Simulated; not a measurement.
# What LC-ωPBE and ωB97X-V cost for CH3BZn

CH3BZn has 6 atoms, and is taken here with a charge of −1 and with spin multiplicity 2. A run at the ωB97X-V/def2-TZVP level (128 basis functions) took 15 s, on 2 threads of an Arm Neoverse V1. Every run below took under a minute.

Neighbour distances: Zn–B 2.28 Å, B–C 1.40 Å, C–H 1.08 to 1.09 Å, B–H 1.18 Å. Single points with forces, computed with an electronic-structure code. Settings: unrestricted. Each run used 2 threads of an Arm Neoverse V1.

| Method | Basis | Energy (hartree) | Wall time |
| --- | --- | --- | --- |
| LC-ωPBE | def2-mTZVP (80 functions) | −1843.81253 | 2.8 s |
| ωB97X-V | def2-TZVP (128 functions) | −1843.92653 | 15 s |

No ratio is drawn from the two times, since the runs differ in settings.

The ωB97X-V/def2-TZVP run was launched with `dft run in.yaml --threads 2 --pin off --events-out ev --progress --plain --max-ram 4352MiB`.

Each time is the wall time of a single run on a shared host, where other jobs can slow it. The program was a development build of December 2026, and later builds may differ in speed. Unless noted, its times include a search for a lower state from other starts. Results belong to these settings; their convergence is not shown here.
